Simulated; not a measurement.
# The cost of calculations on C4H5FO4

C4H5FO4 (SMILES COC1OC(=O)OC1F) has 14 atoms, and is taken here as neutral and with spin multiplicity 1. A run at the CCSD(T)/def2-SVP level (151 basis functions) took 2.9 min, on 2 threads of an Intel Xeon at 2.5 GHz (Skylake/Cascade Lake). Every run below took under five minutes.

Neighbour distances: C–F 1.36 Å, C–O 1.18 to 1.43 Å, C–C 1.53 Å, C–H 1.10 to 1.11 Å. Single points, run with an electronic-structure code. Hardware for each run: 2 threads of an Intel Xeon at 2.5 GHz (Skylake/Cascade Lake).

| Method | Basis | Energy (hartree) | Correlation energy (hartree) | Wall time | Notes |
| --- | --- | --- | --- | --- | --- |
| MP2 | def2-TZVPP (349 functions) | −555.32529 | −1.80880 | 46 s | 9 frozen orbitals |
| CCSD(T) | def2-SVP (151 functions) | −554.36302 | −1.51193 | 2.9 min | 9 frozen orbitals |

No cost ratio is given, since the runs differ in settings.

Another geometry was used too. Neighbour distances: C–F 1.36 Å, C–O 1.18 to 1.42 Å, C–C 1.56 Å, C–H 1.09 to 1.11 Å. Single point, run with an electronic-structure code. Settings: def2-SVP (151 functions); no search from other starts. r²SCAN-D4 took 6.3 s on 2 threads of an Intel Xeon at 2.5 GHz (Skylake/Cascade Lake). Result: energy −555.47899 hartree, HOMO–LUMO gap 7.20 eV.

The CCSD(T)/def2-SVP run was launched with `dft run input.yaml --threads 2 --pin off --max-ram 5220MiB --events-out events.jsonl --progress --plain --runs-dir runs`.

Each time is the wall time of a single run on a host shared with other jobs, which makes it rough. The times of the program are those of a development build of December 2026. Unless noted, its times include a search for a lower state from other starts. The results hold for the settings shown, and need not be converged.
